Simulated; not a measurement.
CH5MgNO at 4 levels of theory: results, times and hardware

CH5MgNO (SMILES C[O][Mg][NH2]) has 9 atoms, and is taken here as neutral and with spin multiplicity 3, which need not be its ground state. A run at the CCSD(T)/def2-SVP level (85 basis functions) needed 11 s, on 2 threads of an Intel Xeon 6975P-C (Granite Rapids). Every run below took under a minute.

Neighbour distances include: Mg–O 1.87 Å, Mg–N 2.09 Å, C–O 1.37 Å, N–H 1.02 Å. Single points, computed with an electronic-structure code. Settings: unrestricted. Hardware for each run: 2 threads of an Intel Xeon 6975P-C (Granite Rapids).

Method   Basis                       Energy (hartree)  Correlation energy (hartree)  Wall time  Notes
MP2      def2-TZVPP (195 functions)  −370.53309        −0.79154                      4.8 s      4 frozen orbitals
CCSD(T)  def2-SVP (85 functions)     −370.02997        −0.55914                      11 s       4 frozen orbitals

No ratio is drawn from the two times, since the runs differ in settings.

Another geometry was used too. Neighbour distances include: Mg–O 1.77 Å, Mg–N 1.89 Å, C–O 1.37 Å, N–H 1.02 Å. Single point, run with an electronic-structure code. Settings: def2-TZVPD (194 functions); unrestricted. PBE0 took 8.1 s on 2 threads of an Intel Xeon 6975P-C (Granite Rapids). Result: energy −370.84494 hartree.

Another geometry was used too. Neighbour distances include: Mg–O 1.79 Å, Mg–N 2.05 Å, C–O 1.36 Å, N–H 1.01 to 1.02 Å. Single point, run with an electronic-structure code. Settings: def2-SVP (85 functions); unrestricted; no search from other starts. r²SCAN-D4 took 1.6 s on 2 threads of an Intel Xeon 6975P-C (Granite Rapids). Result: energy −370.76997 hartree.

The CCSD(T)/def2-SVP run was launched with:
    dft run input.yaml --threads 2 --pin off --max-ram 5220MiB --events-out events.jsonl --progress --plain --runs-dir runs

Times are wall-clock times, each measured once on a host shared with other jobs, which makes it rough. The times of the program are those of a development build of December 2026. Unless noted, its times include a search for a lower state from other starts. Results belong to these settings; their convergence is not shown here.
